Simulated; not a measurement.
Sn2Se: results and run times by method

Sn2Se has 3 atoms, and is taken here as neutral and with spin multiplicity 1. A run at the PBE0-D4/def2-TZVP level (148 basis functions) finished in 2.1 s, on 4 threads of an Arm Neoverse V2, building on an earlier run. Every run below took under ten seconds.

Neighbour distances: Sn–Sn 3.17 Å, Sn–Se 2.54 Å. Single points, run with an electronic-structure code. Settings: def2-TZVP (148 functions); no search from other starts; core potential; started from an earlier run. Each one ran with 4 threads of an Arm Neoverse V2.

Method     Energy (hartree)  HOMO–LUMO gap (eV)  Wall time
PBE-D4     −2829.89607       0.87                1.2 s
r²SCAN-D4  −2830.39403       1.11                2.9 s
PBE0-D4    −2829.97793       2.28                2.1 s

No ratio to PBE-D4 is drawn for r²SCAN-D4 or PBE0-D4, because of a start from an earlier run.

The PBE0-D4 run was launched with:
    dft run in.yaml --threads 4 --pin off --events-out ev --progress --plain --max-ram 3916MiB

Times are wall-clock times, each measured once on a shared host, where other jobs can slow it. The times of the program are those of a development build of December 2026. The results hold for the settings shown, and need not be converged.
